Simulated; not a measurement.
How long does CCSD(T) take for C4H9BrSi?

C4H9BrSi (SMILES C=C[SiH](Br)CC) has 15 atoms, and is taken here as neutral and with spin multiplicity 1. A run at the CCSD(T)/def2-SVP level (151 basis functions) finished in 11 s, on one NVIDIA H100 GPU and 2 threads of an AMD EPYC 7R13 (Zen 3).

Neighbour distances include: Si–Br 2.24 Å, Si–C 1.85 to 1.87 Å, C–C 1.33 to 1.53 Å, Si–H 1.49 Å. Single points, computed with an electronic-structure code. Each one ran with one NVIDIA H100 GPU and 2 threads of an AMD EPYC 7R13 (Zen 3).

Method        Basis                       Energy (hartree)  Correlation energy (hartree)  HOMO–LUMO gap (eV)  Dipole (D)  Wall time  Notes
LDA           def2-TZVPP (340 functions)  −3015.37576       –                             4.74                –           11 s
BLYP-D4       def2-TZVPP (340 functions)  −3021.55663       –                             4.86                –           13 s
B97M-V        def2-TZVPP (340 functions)  −3021.07079       –                             5.47                –           7.5 s
r²SCAN-D4     def2-TZVPP (340 functions)  −3021.46275       –                             5.34                2.38        11 s       also forces
CAM-B3LYP-D4  def2-TZVPP (340 functions)  −3021.64819       –                             9.50                –           17 s
HSE06-D4      def2-TZVPP (340 functions)  −3020.98164       –                             6.27                –           14 s
PBE0-D4       def2-TZVPP (340 functions)  −3020.99451       –                             7.05                –           11 s
B2PLYP        def2-TZVPP (340 functions)  −3020.94437       –                             –                   –           16 s       18 frozen orbitals
MP2           def2-TZVPP (340 functions)  −3019.24953       −1.07276                      –                   –           14 s       18 frozen orbitals
CCSD(T)       def2-SVP (151 functions)    −3018.55794       −0.97408                      –                   –           11 s       18 frozen orbitals

No ratio to LDA/def2-TZVPP is drawn for the higher levels, because of different settings or a GPU on a shared host. A busy host probably lengthened these runs.

The CCSD(T)/def2-SVP run was launched with:
    dft run in.yaml --threads 2 --pin off --events-out ev --progress --plain --max-ram 32768MiB --backend cuda --devices 0, --max-vram 18GiB

Each time is the wall time of a single run on a host shared with other jobs, which makes it rough. Other jobs may have used the GPU too. The times of the program are those of a development build of December 2026. Unless noted, its times include a search for a lower state from other starts. The results hold for the settings shown, and need not be converged.
